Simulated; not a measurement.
Timings for K2Na2: PBE, CCSD(T) and more

K2Na2 has 4 atoms, and is taken here as neutral and with spin multiplicity 1. A run at the CCSD(T)/def2-TZVPP level (130 basis functions) finished in 17 s, on 4 threads of an Arm Neoverse V2, building on an earlier run. Every run below took under a minute.

Neighbour distances: K–K 4.40 Å, K–Na 3.54 to 4.10 Å, Na–Na 3.46 Å. Single points, computed with an electronic-structure code. Settings: no search from other starts. Each run used 4 threads of an Arm Neoverse V2.

Method   Basis                       Energy (hartree)  Correlation energy (hartree)  HOMO–LUMO gap (eV)  Dipole (D)  Wall time  Notes
BLYP     def2-TZVP (130 functions)   −1524.42371       –                             0.41                –           1.8 s      started from an earlier run
PBE      def2-TZVP (130 functions)   −1523.76657       –                             0.47                –           1.4 s      started from an earlier run
r²SCAN   def2-TZVP (130 functions)   −1524.28299       –                             0.66                –           3.4 s      started from an earlier run
HF       6-31G (80 functions)        −1521.92070       –                             3.31                –           0.50 s
BHLYP    def2-TZVP (130 functions)   −1524.42457       –                             1.98                –           1.9 s      started from an earlier run
PBE0     def2-TZVP (130 functions)   −1523.88711       –                             1.28                3.30        2.4 s      started from an earlier run; also forces
r²SCANh  def2-TZVP (130 functions)   −1524.27911       –                             0.94                –           3.7 s      started from an earlier run
B2PLYP   def2-TZVP (130 functions)   −1523.98822       –                             –                   –           3.1 s      12 frozen orbitals; started from an earlier run
MP2      def2-TZVP (130 functions)   −1522.70146       −0.69167                      –                   –           1.3 s      12 frozen orbitals; started from an earlier run
RPA@PBE  def2-TZVP (130 functions)   −1523.07041       −1.08084                      –                   –           2.9 s      12 frozen orbitals; started from an earlier run
CCSD(T)  def2-TZVPP (130 functions)  −1522.75800       −0.74821                      –                   –           17 s       12 frozen orbitals; started from an earlier run

No ratio to PBE/def2-TZVP is drawn for the higher levels, because of different settings or a start from an earlier run.

The CCSD(T)/def2-TZVPP run was launched with:
    dft run in.yaml --threads 4 --pin off --events-out ev --progress --plain --max-ram 3916MiB

Times are wall-clock times, each measured once on a shared host, where other jobs can slow it. The times of the program are those of a development build of December 2026. The results hold for the settings shown, and need not be converged.
